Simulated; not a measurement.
The cost of calculations on C3H10N2O2W

C3H10N2O2W (SMILES C[N]=[W]([OH])(=[N]C)[O]C) has 18 atoms, and is taken here as neutral and with spin multiplicity 1. A run at the CCSD(T)/def2-TZVPP level (413 basis functions) finished in 36 s, on one NVIDIA H100 GPU and 4 threads of an AMD EPYC 7R13 (Zen 3).

Neighbour distances include: W–O 1.89 to 1.92 Å, W–N 1.75 Å, C–O 1.40 Å, C–N 1.42 Å. Single points, run with an electronic-structure code. Settings: core potential. Each one ran with one NVIDIA H100 GPU and 4 threads of an AMD EPYC 7R13 (Zen 3).

Method        Basis                       Energy (hartree)  Correlation energy (hartree)  HOMO–LUMO gap (eV)  Dipole (D)  Wall time  Notes
LDA           def2-TZVPP (413 functions)  −444.50326        –                             4.29                –           12 s
revPBE-D4     def2-TZVPP (413 functions)  −447.68911        –                             4.36                –           6.0 s
B97M-V        def2-TZVPP (413 functions)  −447.61765        –                             4.81                –           13 s
r²SCAN-D4     def2-TZVPP (413 functions)  −447.52160        –                             4.72                1.28        12 s       also forces
HF            def2-TZVPP (413 functions)  −444.68326        –                             –                   1.27        16 s       also forces
CAM-B3LYP-D4  def2-TZVPP (413 functions)  −447.47198        –                             8.71                –           13 s
HSE06-D4      def2-TZVPP (413 functions)  −447.22279        –                             5.64                –           5.5 s
PBE0-D4       def2-TZVPP (413 functions)  −447.24320        –                             6.41                –           13 s
PBE-QIDH      def2-TZVPP (413 functions)  −447.08274        –                             –                   –           12 s       7 frozen orbitals
MP2           def2-QZVPP (780 functions)  −446.80288        −2.10079                      –                   –           13 s       7 frozen orbitals
RPA@PBE       def2-TZVPP (413 functions)  −447.49245        −2.92388                      –                   –           4.7 s      7 frozen orbitals
CCSD(T)       def2-TZVPP (413 functions)  −446.69936        −2.01608                      –                   –           36 s       7 frozen orbitals

No ratio to LDA/def2-TZVPP is drawn for the higher levels, because of different settings or a GPU on a shared host.

The CCSD(T)/def2-TZVPP run was launched with:
    dft run in.yaml --threads 4 --pin off --events-out ev --progress --plain --max-ram 66560MiB --backend cuda --devices 0, --max-vram 37GiB

Times are wall-clock times, each measured once on a host shared with other jobs, which makes it rough. Other jobs may have used the GPU too. The program was a development build of December 2026, and later builds may differ in speed. Unless noted, its times include a search for a lower state from other starts. Results belong to these settings; their convergence is not shown here.
